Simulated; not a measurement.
# Timings for C3H6BFSi: PBE, CCSD(T) and more

C3H6BFSi (SMILES C=CC1[SiH2]B1F) has 12 atoms, and is taken here as neutral and with spin multiplicity 1. A run at the CCSD(T)/def2-TZVPP level (281 basis functions) finished in 3.9 min, on 4 threads of an Arm Neoverse V2. Every run below took under five minutes.

Neighbour distances include: Si–C 2.03 Å, B–Si 1.93 Å, B–F 1.32 Å, C–C 1.33 to 1.46 Å. Single points, run with an electronic-structure code. Each one ran with 4 threads of an Arm Neoverse V2.

| Method | Basis | Energy (hartree) | Correlation energy (hartree) | HOMO–LUMO gap (eV) | Dipole (D) | Wall time | Notes |
| --- | --- | --- | --- | --- | --- | --- | --- |
| PBE-D4 | def2-TZVPP (281 functions) | −531.75226 | – | 3.41 | 1.20 | 2.7 s | also forces |
| r²SCAN-D4 | def2-TZVPP (281 functions) | −532.03285 | – | 3.79 | 1.25 | 5.5 s | also forces |
| B3LYP-D4 | def2-TZVPP (281 functions) | −532.23307 | – | 4.90 | 1.33 | 5.5 s | also forces |
| PBE0-D4 | def2-TZVPP (281 functions) | −531.79664 | – | 5.29 | – | 3.0 s |  |
| ωB97X-V | def2-TZVPP (281 functions) | −532.06351 | – | 9.59 | – | 9.0 s |  |
| B2PLYP | def2-TZVPP (281 functions) | −531.87728 | – | – | – | 6.5 s | 10 frozen orbitals |
| MP2 | def2-QZVPP (535 functions) | −531.25848 | −1.01958 | – | – | 28 s | 10 frozen orbitals |
| CCSD(T) | def2-TZVPP (281 functions) | −531.25666 | −1.03715 | – | – | 3.9 min | 10 frozen orbitals |

At the same numerical settings on the same kind of machine, r²SCAN-D4/def2-TZVPP took about 2.1 times as long as PBE-D4/def2-TZVPP, and B3LYP-D4/def2-TZVPP about 2.1 times. No ratio to PBE-D4/def2-TZVPP is drawn for the other higher levels, since the runs differ in settings.

The CCSD(T)/def2-TZVPP run was launched with `dft run in.yaml --threads 4 --pin off --events-out ev --progress --plain --max-ram 10444MiB`.

Times are wall-clock times, each measured once on a shared host, where other jobs can slow it. The times of the program are those of a development build of December 2026. Unless noted, its times include a search for a lower state from other starts. The results hold for the settings shown, and need not be converged.
